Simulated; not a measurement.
# What HF and r²SCAN cost for Si2HOF2

Si2HOF2 (SMILES F[Si-](F)O[SiH]) has 6 atoms, and is taken here with a charge of −1 and with spin multiplicity 1. A run at the r²SCAN-D4/def2-SVPD level (125 basis functions) needed 1.0 s, on 2 threads of an Intel Xeon 6975P-C (Granite Rapids).

Neighbour distances: Si–F 1.69 to 1.70 Å, Si–O 1.59 to 1.71 Å, Si–H 1.55 Å. Single points, run with an electronic-structure code. Hardware for each run: 2 threads of an Intel Xeon 6975P-C (Granite Rapids).
- r²SCAN-D4 (def2-SVPD, 125 functions; no search from other starts): 1.0 s; energy −854.12690 hartree, HOMO–LUMO gap 1.37 eV
- HF (STO-3G, 34 functions): 0.12 s; energy −841.57245 hartree

No cost ratio is given, since the runs differ in settings.

The r²SCAN-D4/def2-SVPD run was launched with `dft run input.yaml --threads 2 --pin off --max-ram 4350MiB --events-out events.jsonl --progress --plain --runs-dir runs`.

Each time is the wall time of a single run on a shared host, where other jobs can slow it. The times of the program are those of a development build of December 2026. Unless noted, its times include a search for a lower state from other starts. The results hold for the settings shown, and need not be converged.
